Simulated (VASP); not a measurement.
A run of VASP 6.6.1 (single point; PBE, VASP PAW PBE potentials, release 64 (Mo), no spin polarisation) on a cell of 1 atom gave:

Elastic tensor in Voigt notation (GPa, in the Cartesian axes of the cell as first typed):
```
631 227 227   0   0   0
227 631 227   0   0   0
227 227 631   0   0   0
  0   0   0 133   0   0
  0   0   0   0 133   0
  0   0   0   0   0 133
```

**Question.** Which crystal is it?
A. Ta (Fm-3m)
B. Cu (Im-3m)
C. Mo (Im-3m)
D. Os (Im-3m)

**Answer.** C. The cell as given: The structure is cubic, space group Im-3m (No. 229). Conventional cell: a = 3.077 Å, b = 3.077 Å, c = 3.077 Å, α = 90.00°, β = 90.00°, γ = 90.00°. Mo (site symmetry m-3m) has 8 Mo at 2.67 Å as nearest neighbours.

Note on the elastic constants: the cell is under a pressure of 22.0 GPa, the mean of the first three numbers on the first "in kB" line of OUTCAR. With IBRION = 6, VASP's tables follow a convention in which the nine constants of the upper-left block (C11, C12, …, C33) lack the cell's pressure, while stability, moduli and sound speeds follow from the slopes of stress against strain, which include it. So 22.0 GPa was added to those nine, and the others, such as C44, are unchanged. That makes C11 631 GPa in place of 609, and the Voigt bulk modulus 362 GPa in place of 340.

Caveat: so large a pressure means that the cell lies far from this level's equilibrium, or that cutoff or potentials fall short.

Timing: the PBE single point behind this took 6.5 min of wall time on one MPI rank of Intel Xeon Platinum 8488C (Sapphire Rapids). Command: `mpirun -np 1 vasp_std > vasp.out`. The host was shared, so the time is rough.
